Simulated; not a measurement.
# What r²SCAN and PBE0-DH cost for C2H2ClFO

C2H2ClFO has 7 atoms, and is taken here with a charge of −1 and with spin multiplicity 2. A run at the PBE0-DH/def2-SVP level (84 basis functions) took 12 s, on 2 threads of an Arm Neoverse V1. Every run below took under a minute.

Neighbour distances include: C–Cl 1.61 Å, C–F 1.23 Å, C–O 1.25 to 1.34 Å, C–C 1.33 Å. The geometry need not be a minimum. Single point, computed with an electronic-structure code. Settings: pcseg-2 (182 functions); unrestricted. r²SCAN took 52 s on 2 threads of an Arm Neoverse V1. Result: energy −712.45169 hartree.

Another geometry was used too. Neighbour distances include: C–Cl 1.75 Å, C–F 1.30 Å, C–O 1.32 to 1.50 Å, C–C 1.49 Å. The geometry need not be a minimum. Single point with forces, computed with an electronic-structure code. Settings: def2-SVP (84 functions); unrestricted. PBE0-DH (9 frozen orbitals) took 12 s on 2 threads of an Arm Neoverse V1. Result: energy −711.68360 hartree.

The PBE0-DH/def2-SVP run was launched with `dft run in.yaml --threads 2 --pin off --events-out ev --progress --plain --max-ram 4352MiB`.

Times are wall-clock times, each measured once on a host shared with other jobs, which makes it rough. The times of the program are those of a development build of December 2026. Unless noted, its times include a search for a lower state from other starts. The results hold for the settings shown, and need not be converged.
